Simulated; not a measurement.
# How long does CCSD(T) take for C2H4BFZn?

C2H4BFZn (SMILES FBC=[CH][ZnH]) has 9 atoms, and is taken here as neutral and with spin multiplicity 1. A run at the CCSD(T)/def2-SVP level (107 basis functions) needed 16 s, on 2 threads of an Intel Xeon at 2.7 GHz. Every run below took under a minute.

Neighbour distances include: Zn–C 1.96 Å, B–F 1.35 Å, C–C 1.36 Å, B–C 1.54 Å. Single points, run with an electronic-structure code. Each run used 2 threads of an Intel Xeon at 2.7 GHz.

| Method | Basis | Energy (hartree) | Correlation energy (hartree) | HOMO–LUMO gap (eV) | Dipole (D) | Wall time | Notes |
| --- | --- | --- | --- | --- | --- | --- | --- |
| PBE0 | def2-TZVPD (238 functions) | −1982.31727 | – | 5.61 | 1.49 | 11 s | also forces |
| MP2 | def2-TZVPP (244 functions) | −1981.59155 | −1.50561 | – | – | 7.8 s | 9 frozen orbitals |
| CCSD(T) | def2-SVP (107 functions) | −1980.54339 | −0.93879 | – | – | 16 s | 9 frozen orbitals |

No ratio to PBE0/def2-TZVPD is drawn for MP2/def2-TZVPP or CCSD(T)/def2-SVP, since the runs differ in settings.

Another geometry was used too. Neighbour distances include: Zn–C 2.01 Å, B–F 1.36 Å, C–C 1.35 Å, B–C 1.53 Å. Single point, computed with an electronic-structure code. Settings: def2-SVP (107 functions); no search from other starts. r²SCAN-D4 took 2.2 s on 2 threads of an Intel Xeon at 2.7 GHz. Result: energy −1982.18041 hartree.

The CCSD(T)/def2-SVP run was launched with `dft run input.yaml --threads 2 --pin off --max-ram 4350MiB --events-out events.jsonl --progress --plain --runs-dir runs`.

Each time is the wall time of a single run on a host shared with other jobs, which makes it rough. The program was a development build of December 2026, and later builds may differ in speed. Unless noted, its times include a search for a lower state from other starts. Results belong to these settings; their convergence is not shown here.
